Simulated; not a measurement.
# The cost of calculations on LiCu

LiCu has 2 atoms, and is taken here with a charge of +1 and with spin multiplicity 2. A run at the CCSD(T)/def2-QZVPP level (135 basis functions) took 37 s, on 2 threads of an AMD EPYC 7R13 (Zen 3).

Neighbour distances: Li–Cu 2.32 Å. Single points, run with an electronic-structure code. Settings: unrestricted. Each one ran with 2 threads of an AMD EPYC 7R13 (Zen 3).

| Method | Basis | Energy (hartree) | Correlation energy (hartree) | Wall time | Notes |
| --- | --- | --- | --- | --- | --- |
| PBE-D4 | def2-TZVPP (83 functions) | −1647.52343 | – | 4.4 s |  |
| r²SCAN-D4 | def2-TZVPP (83 functions) | −1647.77022 | – | 7.0 s |  |
| B3LYP-D4 | def2-TZVPP (83 functions) | −1647.84955 | – | 2.3 s |  |
| PBE0-D4 | def2-TZVPP (83 functions) | −1647.52820 | – | 2.0 s |  |
| ωB97M-V | def2-TZVPP (83 functions) | −1647.69250 | – | 7.0 s |  |
| B2PLYP | def2-TZVPP (83 functions) | −1647.50859 | – | 3.0 s | 9 frozen orbitals |
| CCSD(T) | def2-QZVPP (135 functions) | −1646.72085 | −0.50071 | 37 s | 9 frozen orbitals |

No ratio to PBE-D4/def2-TZVPP is drawn for the higher levels, because of different settings or searches for a lower state. A busy host probably lengthened the runs of B3LYP-D4/def2-TZVPP and ωB97M-V/def2-TZVPP.

The CCSD(T)/def2-QZVPP run was launched with `dft run in.yaml --threads 2 --pin off --events-out ev --progress --plain --max-ram 32768MiB --backend cpu`.

Each time is the wall time of a single run on a host shared with other jobs, which makes it rough. The program was a development build of December 2026, and later builds may differ in speed. Unless noted, its times include a search for a lower state from other starts. Results belong to these settings; their convergence is not shown here.
